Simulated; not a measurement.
Timings for C7H7N: HF and r²SCAN

C7H7N (SMILES CC1=CC(C#N)C=C1) has 15 atoms, and is taken here as neutral and with spin multiplicity 1. A run at the r²SCAN-D4/def2-SVP level (147 basis functions) needed 3.3 s, on 2 threads of an Intel Xeon at 2.7 GHz.

Neighbour distances: C–N 1.14 Å, C–C 1.34 to 1.51 Å, C–H 1.07 to 1.10 Å. Single points, computed with an electronic-structure code. Each one ran with 2 threads of an Intel Xeon at 2.7 GHz.

Method     Basis                     Energy (hartree)  HOMO–LUMO gap (eV)  Wall time  Notes
r²SCAN-D4  def2-SVP (147 functions)  −325.21896        4.11                3.3 s      no search from other starts
HF         STO-3G (47 functions)     −319.58183        –                   0.53 s

No ratio is drawn from the two times, since the runs differ in settings.

The r²SCAN-D4/def2-SVP run was launched with:
    dft run input.yaml --threads 2 --pin off --max-ram 5220MiB --events-out events.jsonl --progress --plain --runs-dir runs

Each time is the wall time of a single run on a host shared with other jobs, which makes it rough. The times of the program are those of a development build of December 2026. Unless noted, its times include a search for a lower state from other starts. Results belong to these settings; their convergence is not shown here.
